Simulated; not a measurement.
Sc3TlB at 2 levels of theory: results, times and hardware

The system is a crystal of composition Sc3TlB. A run at the r²SCAN level (5 atoms, 8×8×8 k mesh) needed 42 s, on 1 thread of an Intel Xeon 6975P-C (Granite Rapids). Every run below took under a minute.

Cell: 5 atoms, space group Pm-3m, edges of 4.688 Å, angles of 90°, 20.61 Å³ per atom. Single points with forces, stress, bands on a path, DOS, Bader charges and populations, run with an electronic-structure code. Settings: an 8×8×8 k mesh; no spin polarisation. Hardware for each run: 1 thread of an Intel Xeon 6975P-C (Granite Rapids).

Method  Basis        Gap (eV)  Pressure (GPa)  Wall time  Notes
PBE     PAW, 420 eV  none      0.0             31 s
r²SCAN  PAW, 500 eV  none      −0.7            42 s       also fields on a grid

No cost ratio is given, since the runs differ in settings.

The r²SCAN run was launched with:
    dft run input.yaml --threads 1 --pin off --max-ram 2560MiB --backend cpu --events-out ev --progress --plain --runs-dir out

Each time is the wall time of a single run on a host shared with other jobs, which makes it rough. The times of the program are those of a development build of December 2026. The results hold for the settings shown, and need not be converged.
